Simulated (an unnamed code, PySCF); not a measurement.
# C2H3F2Ga: results and run times by method

C2H3F2Ga (SMILES FC=[C](F)[GaH2]) has 8 atoms, and is taken here as neutral and with spin multiplicity 1. A run at the CCSD(T)/def2-TZVPP level (214 basis functions) needed 2.4 min in the unnamed code, on 4 threads of an Arm Neoverse V1.

Neighbour distances include: Ga–C 1.97 Å, C–F 1.33 to 1.36 Å, C–C 1.33 Å, Ga–H 1.56 Å. Single points, run with the unnamed code. Each one ran with 4 threads of an Arm Neoverse V1.

| Method | Basis | Energy (hartree) | Correlation energy (hartree) | HOMO–LUMO gap (eV) | Dipole (D) | Wall time | Notes |
| --- | --- | --- | --- | --- | --- | --- | --- |
| LDA | def2-TZVPP (214 functions) | −2197.59963 | – | 3.35 | – | 1.1 s |  |
| BLYP-D4 | def2-TZVPP (214 functions) | −2202.65217 | – | 3.35 | – | 1.8 s |  |
| B97M-V | def2-TZVPP (214 functions) | −2202.17598 | – | 3.78 | – | 9.0 s |  |
| r²SCAN-D4 | def2-TZVPP (214 functions) | −2202.47485 | – | 3.85 | 0.34 | 4.6 s | also forces |
| HSE06-D4 | def2-TZVPP (214 functions) | −2202.06512 | – | 4.69 | – | 3.0 s |  |
| PBE0-D4 | def2-TZVPP (214 functions) | −2202.07827 | – | 5.46 | – | 2.8 s |  |
| r²SCANh-D4 | def2-TZVPP (214 functions) | −2202.44793 | – | 4.61 | – | 4.8 s |  |
| B2PLYP | def2-TZVPP (214 functions) | −2202.07198 | – | – | – | 5.5 s | 13 frozen orbitals |
| MP2 | def2-QZVPP (407 functions) | −2201.06621 | −1.35045 | – | – | 27 s | 13 frozen orbitals |
| RPA@PBE | def2-TZVPP (214 functions) | −2201.18801 | −1.60556 | – | – | 5.5 s | 13 frozen orbitals |
| CCSD(T) | def2-TZVPP (214 functions) | −2200.75381 | −1.09061 | – | – | 2.4 min | 13 frozen orbitals |

With matching settings and hardware, B2PLYP/def2-TZVPP took about 5.0 times as long as LDA/def2-TZVPP, RPA@PBE/def2-TZVPP about 5.0 times and CCSD(T)/def2-TZVPP about 130 times. No ratio to LDA/def2-TZVPP is drawn for r²SCAN-D4/def2-TZVPP or MP2/def2-QZVPP, since the runs differ in settings.

Another geometry was used too. Neighbour distances include: Ga–C 2.03 Å, C–F 1.34 to 1.40 Å, C–C 1.33 Å, Ga–H 1.55 to 1.56 Å. Single points with forces, run with PySCF 2.14.0. Each run used 1 thread of an Intel Xeon at 2.5 GHz (Skylake/Cascade Lake).

| Method | Basis | Energy (hartree) | Correlation energy (hartree) | HOMO–LUMO gap (eV) | Dipole (D) | Notes |
| --- | --- | --- | --- | --- | --- | --- |
| HF | def2-SVP (103 functions) | −2199.06358 | – | 12.21 | 0.40 |  |
| PBE0 | def2-SVP (103 functions) | −2201.48643 | – | 6.28 | 0.52 |  |
| MP2 | aug-cc-pVDZ (155 functions) | −2200.30056 | −0.76750 | – | – | 13 frozen orbitals |

The CCSD(T)/def2-TZVPP run was launched with `dft run in.yaml --threads 4 --pin off --events-out ev --progress --plain --max-ram 10444MiB`.

Times are wall-clock times, each measured once on a shared host, where other jobs can slow it. The times of the unnamed code are those of a development build of December 2026. Unless noted, its times include a search for a lower state from other starts. The results hold for the settings shown, and need not be converged.
